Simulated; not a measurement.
# What r²SCAN and CCSD(T) cost for ZnSiNH5S

ZnSiNH5S (SMILES [SiH3][NH][Zn][SH]) has 9 atoms, and is taken here as neutral and with spin multiplicity 1. A run at the CCSD(T)/def2-SVP level (106 basis functions) needed 11 s, on 2 threads of an Arm Neoverse V1. Every run below took under a minute.

Neighbour distances include: Zn–S 2.17 Å, Zn–N 1.82 Å, Si–N 1.73 Å, S–H 1.35 Å. Single points, computed with an electronic-structure code. Hardware for each run: 2 threads of an Arm Neoverse V1.

| Method | Basis | Energy (hartree) | Correlation energy (hartree) | HOMO–LUMO gap (eV) | Dipole (D) | Wall time | Notes |
| --- | --- | --- | --- | --- | --- | --- | --- |
| PBE0 | def2-TZVPD (222 functions) | −2524.37341 | – | 6.26 | 1.41 | 10 s | also forces |
| MP2 | def2-TZVPP (249 functions) | −2523.10071 | −1.35556 | – | – | 6.9 s | 16 frozen orbitals |
| CCSD(T) | def2-SVP (106 functions) | −2521.99973 | −0.81253 | – | – | 11 s | 16 frozen orbitals |

No ratio to PBE0/def2-TZVPD is drawn for MP2/def2-TZVPP or CCSD(T)/def2-SVP, since the runs differ in settings.

Another geometry was used too. Neighbour distances include: Zn–S 2.24 Å, Zn–N 1.85 Å, Si–N 1.72 Å, S–H 1.32 Å. Single point, computed with an electronic-structure code. Settings: def2-SVP (106 functions); no search from other starts. r²SCAN-D4 took 2.3 s on 2 threads of an Arm Neoverse V1. Result: energy −2524.27738 hartree.

The CCSD(T)/def2-SVP run was launched with `dft run input.yaml --threads 2 --pin off --max-ram 4350MiB --events-out events.jsonl --progress --plain --runs-dir runs`.

Each time is the wall time of a single run on a shared host, where other jobs can slow it. The program was a development build of December 2026, and later builds may differ in speed. Unless noted, its times include a search for a lower state from other starts. Results belong to these settings; their convergence is not shown here.
